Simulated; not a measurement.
# C2H8OSiZn: results and run times by method

C2H8OSiZn has 13 atoms, and is taken here as neutral and with spin multiplicity 1. A run at the r²SCAN-D4/def2-SVP level (131 basis functions) needed 3.9 s, on 2 threads of an Arm Neoverse V1. Every run below took under ten seconds.

Neighbour distances include: Zn–Si 2.59 Å, Zn–O 2.29 Å, Si–O 1.63 Å, C–O 1.41 Å. Single points, computed with an electronic-structure code. Hardware for each run: 2 threads of an Arm Neoverse V1.

| Method | Basis | Energy (hartree) | Wall time | Notes |
| --- | --- | --- | --- | --- |
| r²SCAN-D4 | def2-SVP (131 functions) | −2224.47502 | 3.9 s | no search from other starts |
| HF | STO-3G (50 functions) | −2196.02427 | 2.9 s |  |

No ratio is drawn from the two times, since the runs differ in settings.

The r²SCAN-D4/def2-SVP run was launched with `dft run input.yaml --threads 2 --pin off --max-ram 4350MiB --events-out events.jsonl --progress --plain --runs-dir runs`.

Times are wall-clock times, each measured once on a host shared with other jobs, which makes it rough. The program was a development build of December 2026, and later builds may differ in speed. Unless noted, its times include a search for a lower state from other starts. Results belong to these settings; their convergence is not shown here.
